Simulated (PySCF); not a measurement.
# How long does PBE0 take for C6H14Ge?

C6H14Ge (SMILES CC(C)C1[CH2][GeH2][CH2]1) has 21 atoms, and is taken here as neutral and with spin multiplicity 1. An NMR calculation at the PBE0/pcSseg-1 level (213 basis functions) needed 58 s in PySCF, on 1 thread of an AMD EPYC 7R43 (Zen 3). Every run below took under five minutes.

Neighbour distances: Ge–C 1.97 Å, C–C 1.52 to 1.55 Å, Ge–H 1.54 Å, C–H 1.10 to 1.11 Å. NMR calculations, computed with PySCF 2.14.0 (with in-house routines). Settings: pcSseg-1 (213 functions); density fitting. Each one ran with 1 thread of an AMD EPYC 7R43 (Zen 3).

| Method | Mean C shielding (ppm) | Mean H shielding (ppm) | HOMO–LUMO gap (eV) | Wall time | Notes |
| --- | --- | --- | --- | --- | --- |
| PBE | 149.0 | 29.52 | 6.43 | 95 s |  |
| PBE0 | 155.9 | 29.64 | 8.44 | 58 s | continuum solvent, methanol |

No cost ratio is given, since the runs differ in settings.

Each time is the wall time of a single run on a shared host, where other jobs can slow it. Results belong to these settings; their convergence is not shown here.
